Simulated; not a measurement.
# CH7InMgSi at 2 levels of theory: results, times and hardware

CH7InMgSi has 11 atoms, and is taken here as neutral and with spin multiplicity 1. A run at the r²SCAN-D4/def2-SVP level (111 basis functions) finished in 2.8 s, on 2 threads of an Arm Neoverse V1. Every run below took under ten seconds.

Neighbour distances include: In–Si 2.87 Å, Mg–In 2.94 Å, Mg–Si 3.12 Å, Si–C 1.94 Å. Single points, run with an electronic-structure code. Hardware for each run: 2 threads of an Arm Neoverse V1.

| Method | Basis | Energy (hartree) | Wall time | Notes |
| --- | --- | --- | --- | --- |
| r²SCAN-D4 | def2-SVP (111 functions) | −721.77078 | 2.8 s | no search from other starts; core potential |
| HF | STO-3G (57 functions) | −6206.96205 | 0.54 s |  |

No ratio is drawn from the two times, since the runs differ in settings.

The r²SCAN-D4/def2-SVP run was launched with `dft run input.yaml --threads 2 --pin off --max-ram 4350MiB --events-out events.jsonl --progress --plain --runs-dir runs`.

Times are wall-clock times, each measured once on a host shared with other jobs, which makes it rough. The program was a development build of December 2026, and later builds may differ in speed. Unless noted, its times include a search for a lower state from other starts. The results hold for the settings shown, and need not be converged.
